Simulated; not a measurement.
C4H5FS at 2 levels of theory: results, times and hardware

C4H5FS (SMILES CC(F)C=C=S) has 11 atoms, and is taken here as neutral and with spin multiplicity 1. A run at the r²SCAN-D4/def2-SVP level (113 basis functions) took 2.9 s, on 2 threads of an Intel Xeon at 2.7 GHz. Every run below took under ten seconds.

Neighbour distances: C–S 1.55 Å, C–F 1.38 Å, C–C 1.30 to 1.52 Å, C–H 1.08 to 1.10 Å. Single points, run with an electronic-structure code. Each one ran with 2 threads of an Intel Xeon at 2.7 GHz.

Method     Basis                     Energy (hartree)  Wall time  Notes
r²SCAN-D4  def2-SVP (113 functions)  −652.93961        2.9 s      no search from other starts
HF         STO-3G (39 functions)     −643.66007        0.57 s

No ratio is drawn from the two times, since the runs differ in settings.

The r²SCAN-D4/def2-SVP run was launched with:
    dft run input.yaml --threads 2 --pin off --max-ram 4350MiB --events-out events.jsonl --progress --plain --runs-dir runs

Times are wall-clock times, each measured once on a shared host, where other jobs can slow it. The times of the program are those of a development build of December 2026. Unless noted, its times include a search for a lower state from other starts. The results hold for the settings shown, and need not be converged.
